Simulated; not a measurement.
# LiN: results and run times by method

LiN has 2 atoms, and is taken here with a charge of +1 and with spin multiplicity 6, which need not be its ground state. A run at the CCSD(T)/def2-QZVPP level (92 basis functions) finished in 1.4 s, on 4 threads of an Arm Neoverse V1.

Neighbour distances: Li–N 2.22 Å. Single points, run with an electronic-structure code. Settings: def2-QZVPP (92 functions); unrestricted.

| Method | Energy (hartree) | Correlation energy (hartree) | Wall time | Hardware | Notes |
| --- | --- | --- | --- | --- | --- |
| BLYP | −61.25273 | – | 1.4 s | 1 thread, Arm Neoverse V1 |  |
| PBE | −61.20072 | – | 1.4 s | 1 thread, Arm Neoverse V1 |  |
| B97M-V | −61.31071 | – | 4.3 s | 1 thread, Arm Neoverse V1 |  |
| r²SCAN | −61.28740 | – | 2.6 s | 1 thread, Arm Neoverse V1 |  |
| HF | −61.12773 | – | 0.36 s | 1 thread, Arm Neoverse V1 |  |
| B3LYP | −61.27874 | – | 1.5 s | 1 thread, Arm Neoverse V1 |  |
| PBE0 | −61.22148 | – | 1.4 s | 1 thread, Arm Neoverse V1 |  |
| ωB97M-V | −61.26495 | – | 4.8 s | 1 thread, Arm Neoverse V1 |  |
| B2PLYP | −61.23272 | – | 1.8 s | 1 thread, Arm Neoverse V1 | 2 frozen orbitals |
| CCSD(T) | −61.16686 | −0.03913 | 1.4 s | 4 threads, Arm Neoverse V1 | 2 frozen orbitals |

No ratio to PBE is drawn for the higher levels, because of different hardware or searches for a lower state.

The CCSD(T) run was launched with `dft run in.yaml --threads 4 --pin off --events-out ev --progress --plain --max-ram 9574MiB`.

Each time is the wall time of a single run on a host shared with other jobs, which makes it rough. The program was a development build of December 2026, and later builds may differ in speed. Unless noted, its times include a search for a lower state from other starts. Results belong to these settings; their convergence is not shown here.
